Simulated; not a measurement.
# CH3FSi2 at 6 levels of theory: results, times and hardware

CH3FSi2 has 7 atoms, and is taken here as neutral and with spin multiplicity 1. A run at the CCSD(T)/def2-TZVPP level (188 basis functions) took 26 s, on 2 threads of an Intel Xeon Platinum 8488C (Sapphire Rapids). Every run below took under a minute.

Neighbour distances: Si–F 1.62 Å, Si–C 1.70 to 1.83 Å, Si–H 1.49 Å, C–H 1.09 Å. Single points, run with an electronic-structure code. Settings: def2-TZVPP (188 functions). Hardware for each run: 2 threads of an Intel Xeon Platinum 8488C (Sapphire Rapids).
- PBE-D4: 1.4 s; energy −718.36650 hartree
- r²SCAN-D4: 2.5 s; energy −718.69004 hartree
- B3LYP-D4: 1.8 s; energy −718.86523 hartree
- PBE0-D4: 1.9 s; energy −718.42289 hartree, HOMO–LUMO gap 4.36 eV
- ωB97M-V: 4.7 s; energy −718.73264 hartree
- CCSD(T) (12 frozen orbitals): 26 s; energy −717.68275 hartree, correlation energy −0.68467 hartree

With matching settings and hardware, r²SCAN-D4 took about 1.9 times as long as PBE-D4, ωB97M-V about 3.5 times and CCSD(T) about 19 times.

The CCSD(T) run was launched with `dft run in.yaml --threads 2 --pin off --events-out ev --progress --plain --max-ram 4352MiB`.

Each time is the wall time of a single run on a shared host, where other jobs can slow it. The program was a development build of December 2026, and later builds may differ in speed. Unless noted, its times include a search for a lower state from other starts. Results belong to these settings; their convergence is not shown here.
